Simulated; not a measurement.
# InGa25As27 at 3 levels of theory: results, times and hardware

The system is a supercell of composition InGa25As27 with a charge of −3 per cell. A run at the HSE06 level (53 atoms, 1×1×1 shifted k mesh) took 44 s, on one NVIDIA H100 GPU and 2 threads of an AMD EPYC 7R13 (Zen 3). Every run below took under a minute.

Cell: 53 atoms, edges of 12.017 Å, angles of 60°, 23.15 Å³ per atom. Single points with forces, computed with an electronic-structure code. Settings: no spin polarisation. Hardware for each run: one NVIDIA H100 GPU and 2 threads of an AMD EPYC 7R13 (Zen 3).

| Method | Basis | k mesh | Gap (eV) | Largest force (eV/Å) | Wall time |
| --- | --- | --- | --- | --- | --- |
| PBE | PAW (an earlier set), 420 eV | 2×2×2 shifted | 0.27 | 0.359 | 12 s |
| r²SCAN | PAW (an earlier set), 500 eV | 1×1×1 shifted | 0.45 | 0.416 | 11 s |
| HSE06 | PAW (an earlier set), 420 eV | 1×1×1 shifted | – | 0.327 | 44 s |

No ratio to PBE is drawn for r²SCAN or HSE06, since the runs differ in settings. At one k point in this cell, the results of HSE06 may be off.

Times are wall-clock times, each measured once on a shared host, where other jobs can slow it. Other jobs may have used the GPU too. The program was a development build of December 2026, and later builds may differ in speed. Gaps lie between the cell's highest filled and lowest empty level on the k mesh. Results belong to these settings; their convergence is not shown here.
